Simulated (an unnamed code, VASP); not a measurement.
# The cost of calculations on HfPb2O4

The system is a crystal of composition HfPb2O4. A relaxation of cell and atoms at the r²SCAN+rVV10 level (7 atoms, 6×6×6 k mesh) took 55 s in the unnamed code, on 4 threads of an Arm Neoverse V2.

Starting cell: 7 atoms, space group I-4, edges of 6.806 Å, angles of 134.5°, 134.5° and 66.3°, 22.57 Å³ per atom. Relaxation of cell and atoms, computed with the unnamed code. Settings: plane waves to 500 eV with PAW; a 6×6×6 k mesh; no spin polarisation. r²SCAN+rVV10 took 55 s on 4 threads of an Arm Neoverse V2. Result: relaxed volume 22.46 Å³/atom, gap 2.25 eV.

The cell is the same as at the start above. Single point with forces and stress, computed with VASP 6.6.1. Settings: plane waves to 520 eV with PAW (Hf_pv, O, Pb_d); a 6×6×6 k mesh; no spin polarisation; PBEsol. Result: gap 2.07 eV, pressure −0.2 GPa, largest force 0.072 eV/Å.

The r²SCAN+rVV10 run was launched with `dft run input.yaml --threads 4 --pin off --max-ram 4608MiB --backend cpu --events-out ev --progress --plain --runs-dir out`.

Each time is the wall time of a single run on a host shared with other jobs, which makes it rough. The unnamed code was a development build of December 2026, and later builds may differ in speed. Gaps are read on the k mesh, which can miss the band edges. The results hold for the settings shown, and need not be converged.
